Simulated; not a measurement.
# Timings for C5H6F2Ge: r²SCAN, CCSD(T) and more

C5H6F2Ge (SMILES FC(F)[C]1=CC=[CH][GeH2]1) has 14 atoms, and is taken here as neutral and with spin multiplicity 1. A run at the CCSD(T)/def2-SVP level (160 basis functions) took 2.1 min, on 4 threads of an Arm Neoverse N1. Every run below took under five minutes.

Neighbour distances include: Ge–C 1.95 Å, C–F 1.36 Å, C–C 1.35 to 1.48 Å, Ge–H 1.54 Å. Single points, run with an electronic-structure code. Each one ran with 4 threads of an Arm Neoverse N1.
- MP2 (def2-TZVPP, 349 functions; 16 frozen orbitals): 23 s; energy −2468.73213 hartree, correlation energy −1.53997 hartree
- CCSD(T) (def2-SVP, 160 functions; 16 frozen orbitals): 2.1 min; energy −2467.79606 hartree, correlation energy −1.33017 hartree

No cost ratio is given, since the runs differ in settings.

Another geometry was used too. Neighbour distances include: Ge–C 1.96 Å, C–F 1.36 Å, C–C 1.34 to 1.48 Å, Ge–H 1.50 Å. Single point, computed with an electronic-structure code. Settings: def2-SVP (160 functions); no search from other starts. r²SCAN-D4 took 4.2 s on 4 threads of an Arm Neoverse N1. Result: energy −2470.02229 hartree.

The CCSD(T)/def2-SVP run was launched with `dft run input.yaml --threads 4 --pin off --max-ram 7830MiB --events-out events.jsonl --progress --plain --runs-dir runs`.

Times are wall-clock times, each measured once on a host shared with other jobs, which makes it rough. The times of the program are those of a development build of December 2026. Unless noted, its times include a search for a lower state from other starts. The results hold for the settings shown, and need not be converged.
